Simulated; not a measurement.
# C3H7FGe at 2 levels of theory: results, times and hardware

C3H7FGe (SMILES [F][GeH]1[CH2]C[CH2]1) has 12 atoms, and is taken here as neutral and with spin multiplicity 1. A geometry optimisation at the PBE0-D4/def2-TZVP level (214 basis functions) needed 65 s, on 4 threads of an Arm Neoverse V1. Every run below took under five minutes.

Neighbour distances at the start include: Ge–F 1.77 Å, Ge–C 1.98 Å, C–C 1.57 Å, Ge–H 1.56 Å. Geometry optimisation, run with an electronic-structure code. Settings: def2-TZVP (214 functions). PBE0-D4 took 65 s on 4 threads of an Arm Neoverse V1. Result: energy −2294.98784 hartree, dipole 2.42 D.

Neighbour distances at the start include: Ge–F 1.69 Å, Ge–C 1.93 to 1.95 Å, C–C 1.51 to 1.56 Å, Ge–H 1.56 Å. Geometry optimisation, computed with an electronic-structure code. Settings: def2-SVP (123 functions). PBE-D4 took 12 s on 4 threads of an Arm Neoverse V1. Result: energy −2294.39519 hartree, dipole 2.28 D.

The PBE0-D4/def2-TZVP run was launched with `dft run in.yaml --threads 4 --pin off --events-out ev --progress --plain --max-ram 10444MiB`.

Each time is the wall time of a single run on a shared host, where other jobs can slow it. The times of the program are those of a development build of December 2026. Unless noted, its times include a search for a lower state from other starts. Results belong to these settings; their convergence is not shown here.
